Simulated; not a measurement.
# The cost of calculations on C2H2BS

C2H2BS has 6 atoms, and is taken here with a charge of −1 and with spin multiplicity 1. A run at the CCSD(T)/def2-TZVPPD level (196 basis functions) needed 40 s, on 2 threads of an Intel Xeon Platinum 8559C (Emerald Rapids). Every run below took under a minute.

Neighbour distances include: B–S 1.81 Å, C–C 1.38 Å, B–C 1.43 to 1.52 Å, S–H 1.35 Å. Single points, run with an electronic-structure code. Settings: def2-TZVPPD (196 functions). Hardware for each run: 2 threads of an Intel Xeon Platinum 8559C (Emerald Rapids).

| Method | Energy (hartree) | Correlation energy (hartree) | HOMO–LUMO gap (eV) | Wall time | Notes |
| --- | --- | --- | --- | --- | --- |
| PBE-D4 | −500.15079 | – | – | 2.8 s |  |
| r²SCAN-D4 | −500.36662 | – | – | 3.9 s |  |
| B3LYP-D4 | −500.48933 | – | – | 3.1 s |  |
| PBE0-D4 | −500.19061 | – | 2.92 | 2.9 s |  |
| ωB97M-V | −500.39684 | – | – | 6.5 s |  |
| CCSD(T) | −499.74051 | −0.64799 | – | 40 s | 8 frozen orbitals |

At the same numerical settings on the same kind of machine, r²SCAN-D4 took about 1.4 times as long as PBE-D4, ωB97M-V about 2.4 times and CCSD(T) about 14 times. The highest filled level lies above zero in at least one run, where the extra charge is then held only by the finite basis.

The CCSD(T) run was launched with `dft run in.yaml --threads 2 --pin off --events-out ev --progress --plain --max-ram 4352MiB`.

Times are wall-clock times, each measured once on a host shared with other jobs, which makes it rough. The program was a development build of December 2026, and later builds may differ in speed. Unless noted, its times include a search for a lower state from other starts. Results belong to these settings; their convergence is not shown here.
